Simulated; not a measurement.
# How long does CCSD(T) take for C5H4ClF3?

C5H4ClF3 (SMILES C=C(Cl)C(=C)C(F)(F)F) has 13 atoms, and is taken here as neutral and with spin multiplicity 1. A run at the CCSD(T)/def2-SVP level (150 basis functions) needed 3.5 min, on 2 threads of an Intel Xeon at 2.5 GHz (Skylake/Cascade Lake). Every run below took under five minutes.

Neighbour distances: C–Cl 1.75 Å, C–F 1.34 to 1.35 Å, C–C 1.34 to 1.51 Å, C–H 1.09 Å. Single points, run with an electronic-structure code. Hardware for each run: 2 threads of an Intel Xeon at 2.5 GHz (Skylake/Cascade Lake).

| Method | Basis | Energy (hartree) | Correlation energy (hartree) | Wall time | Notes |
| --- | --- | --- | --- | --- | --- |
| MP2 | def2-TZVPP (346 functions) | −951.39056 | −1.72448 | 78 s | 13 frozen orbitals |
| CCSD(T) | def2-SVP (150 functions) | −950.35297 | −1.43220 | 3.5 min | 13 frozen orbitals |

No ratio is drawn from the two times, since the runs differ in settings.

Another geometry was used too. Neighbour distances: C–Cl 1.73 Å, C–F 1.34 Å, C–C 1.33 to 1.51 Å, C–H 1.07 to 1.08 Å. Single point, computed with an electronic-structure code. Settings: def2-SVP (150 functions); no search from other starts. r²SCAN-D4 took 9.3 s on 2 threads of an Intel Xeon at 2.5 GHz (Skylake/Cascade Lake). Result: energy −951.85609 hartree, HOMO–LUMO gap 4.14 eV.

The CCSD(T)/def2-SVP run was launched with `dft run input.yaml --threads 2 --pin off --max-ram 5220MiB --events-out events.jsonl --progress --plain --runs-dir runs`.

Each time is the wall time of a single run on a host shared with other jobs, which makes it rough. The times of the program are those of a development build of December 2026. Unless noted, its times include a search for a lower state from other starts. Results belong to these settings; their convergence is not shown here.
